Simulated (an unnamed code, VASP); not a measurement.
# The cost of calculations on GeSi

The system is a crystal of composition GeSi. A run at the HSE06 level (2 atoms, 6×6×6 k mesh) finished in 13 min in VASP, with 1 MPI rank on an Intel Xeon.

Cell: 2 atoms, space group Pm-3m, edges of 3.210 Å, angles of 90°, 16.54 Å³ per atom. Single points, computed with VASP 6.6.1. Settings: a 6×6×6 k mesh; no spin polarisation.

| Method | Basis | Gap (eV) | Pressure (GPa) | Wall time | Hardware |
| --- | --- | --- | --- | --- | --- |
| PBE | PAW (Ge_d, Si), 500 eV | none | 4.3 | 6.0 s | 1 MPI rank, Intel Xeon (Emerald Rapids) |
| r²SCAN | PAW (Ge_d, Si), 550 eV | none | 2.3 | 29 s | 1 MPI rank, Intel Xeon |
| HSE06 | PAW (Ge_d, Si), 410 eV | none | 2.6 | 13 min | 1 MPI rank, Intel Xeon |

No ratio to PBE is drawn for r²SCAN or HSE06, since the runs differ in hardware and settings. The times of r²SCAN and HSE06 include a first step with PBE, which took 6.0 s and 4.0 s.

Starting cell: 2 atoms, space group Pm-3m, edges of 3.239 Å, angles of 90°, 16.99 Å³ per atom. Relaxation of cell and atoms, computed with the unnamed code. Further output: fields on a grid. Settings: plane waves to 500 eV with PAW; an 8×8×8 k mesh; no spin polarisation; r²SCAN. Result: relaxed volume 16.54 Å³/atom, no gap.

Each step of the HSE06 run was launched with `mpirun -np 1 vasp_std > vasp.out`.

Times are wall-clock times, each measured once on a host shared with other jobs, which makes it rough. The unnamed code was a development build of December 2026. The results hold for the settings shown, and need not be converged.
